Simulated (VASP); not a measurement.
# What PBE and r²SCAN cost for LiW3N3

The system is a crystal of composition LiW3N3. A run at the r²SCAN level (7 atoms, 10×10×10 k mesh) finished in 3.0 min in VASP, with 1 MPI rank on an Intel Xeon 6975P-C (Granite Rapids). Every run below took under five minutes.

Cell: 7 atoms, space group Pm-3m, edges of 4.173 Å, angles of 90°, 10.38 Å³ per atom. Single points, run with VASP 6.6.1. Settings: plane waves to 520 eV with PAW (Li_sv, N, W_sv); a 10×10×10 k mesh; no spin polarisation. Each one ran with 1 MPI rank on an Intel Xeon 6975P-C (Granite Rapids).
- PBE: 42 s; no gap
- r²SCAN: 3.0 min; no gap

No cost ratio is given, because of possibly different loads on the hosts. The time of r²SCAN includes a first step with PBE, which took 44 s.

Each step of the r²SCAN run was launched with `mpirun -np 1 vasp_std > vasp.out`.

Each time is the wall time of a single run on a host shared with other jobs, which makes it rough. The results hold for the settings shown, and need not be converged.
